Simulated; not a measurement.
# The cost of calculations on Ge2O4

Ge2O4 has 6 atoms, and is taken here with a charge of +1 and with spin multiplicity 2. A run at the CCSD(T)/def2-SVP level (120 basis functions) finished in 69 s, on 4 threads of an Arm Neoverse V2, building on an earlier run.

Neighbour distances: Ge–O 1.80 to 2.01 Å, O–O 1.36 Å. Single points, run with an electronic-structure code. Settings: unrestricted; no search from other starts. Each one ran with 4 threads of an Arm Neoverse V2.

| Method | Basis | Energy (hartree) | Correlation energy (hartree) | Wall time | Notes |
| --- | --- | --- | --- | --- | --- |
| PBE-D4 | def2-TZVP (220 functions) | −4453.75845 | – | 4.2 s | started from an earlier run |
| r²SCAN-D4 | def2-TZVP (220 functions) | −4454.49053 | – | 9.0 s | started from an earlier run |
| HF | 6-31G (90 functions) | −4448.99909 | – | 1.9 s |  |
| CAM-B3LYP-D4 | def2-TZVP (220 functions) | −4454.79702 | – | 9.5 s | started from an earlier run |
| LC-ωPBE | def2-TZVP (220 functions) | −4453.87534 | – | 7.0 s | started from an earlier run |
| PBE0-D4 | def2-TZVP (220 functions) | −4453.80705 | – | 9.0 s | started from an earlier run |
| MP2 | def2-TZVP (220 functions) | −4451.25739 | −1.34867 | 10 s | 22 frozen orbitals; started from an earlier run |
| RPA@PBE | def2-TZVP (220 functions) | −4451.84047 | −2.07178 | 9.0 s | 22 frozen orbitals; started from an earlier run |
| CCSD(T) | def2-SVP (120 functions) | −4450.17046 | −1.18140 | 69 s | 22 frozen orbitals; started from an earlier run |

No ratio to PBE-D4/def2-TZVP is drawn for the higher levels, because of different settings or a start from an earlier run.

The CCSD(T)/def2-SVP run was launched with `dft run in.yaml --threads 4 --pin off --events-out ev --progress --plain --max-ram 4787MiB`.

Times are wall-clock times, each measured once on a host shared with other jobs, which makes it rough. The times of the program are those of a development build of December 2026. Results belong to these settings; their convergence is not shown here.
